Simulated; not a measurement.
# Timings for MoGe12: PBE, RPA@PBE and more

MoGe12 has 13 atoms, and is taken here as neutral and with spin multiplicity 1. A run at the RPA@PBE/def2-SVP level (415 basis functions) took 9.5 s, on one NVIDIA H100 GPU and 2 threads of an AMD EPYC 7R13 (Zen 3), building on an earlier run.

Neighbour distances: Mo–Ge 2.71 to 2.90 Å, Ge–Ge 2.51 to 2.55 Å. Single points, run with an electronic-structure code. Settings: no search from other starts.

| Method | Basis | Energy (hartree) | Correlation energy (hartree) | HOMO–LUMO gap (eV) | Wall time | Hardware | Notes |
| --- | --- | --- | --- | --- | --- | --- | --- |
| LDA | def2-TZVP (616 functions) | −24954.92741 | – | 0.95 | 6.0 s | 1 × NVIDIA H100 + 2 threads, AMD EPYC 7R13 (Zen 3) | density fitting; core potential; started from an earlier run |
| PBE-D4 | def2-TZVP (616 functions) | −24989.10200 | – | 1.02 | 9.5 s | 1 × NVIDIA H100 + 2 threads, AMD EPYC 7R13 (Zen 3) | density fitting; core potential; started from an earlier run; also forces |
| r²SCAN-D4 | def2-TZVP (616 functions) | −24992.67695 | – | 1.31 | 7.0 s | 1 × NVIDIA H100 + 2 threads, AMD EPYC 7R13 (Zen 3) | density fitting; core potential; started from an earlier run |
| HF | STO-3G (243 functions) | −28557.29730 | – | 6.93 | 65 s | 2 threads, AMD EPYC 7R13 (Zen 3) |  |
| PBE0-D4 | def2-TZVP (616 functions) | −24989.62579 | – | 2.69 | 8.5 s | 1 × NVIDIA H100 + 2 threads, AMD EPYC 7R13 (Zen 3) | density fitting; core potential; started from an earlier run |
| MP2 | def2-SVP (415 functions) | −24972.29674 | −3.40666 | – | 9.6 s | 1 × NVIDIA H100 + 2 threads, AMD EPYC 7R13 (Zen 3) | 108 frozen orbitals; core potential; started from an earlier run |
| RPA@PBE | def2-SVP (415 functions) | −24972.97492 | −4.30534 | – | 9.5 s | 1 × NVIDIA H100 + 2 threads, AMD EPYC 7R13 (Zen 3) | 108 frozen orbitals; core potential; started from an earlier run |

No ratio to PBE-D4/def2-TZVP is drawn for the higher levels, since the runs differ in settings.

The RPA@PBE/def2-SVP run was launched with `dft run in.yaml --threads 2 --pin off --events-out ev --progress --plain --max-ram 22528MiB --backend cuda --devices 0, --max-vram 18GiB`.

Times are wall-clock times, each measured once on a shared host, where other jobs can slow it. Other jobs may have used the GPU too. The program was a development build of December 2026, and later builds may differ in speed. Results belong to these settings; their convergence is not shown here.
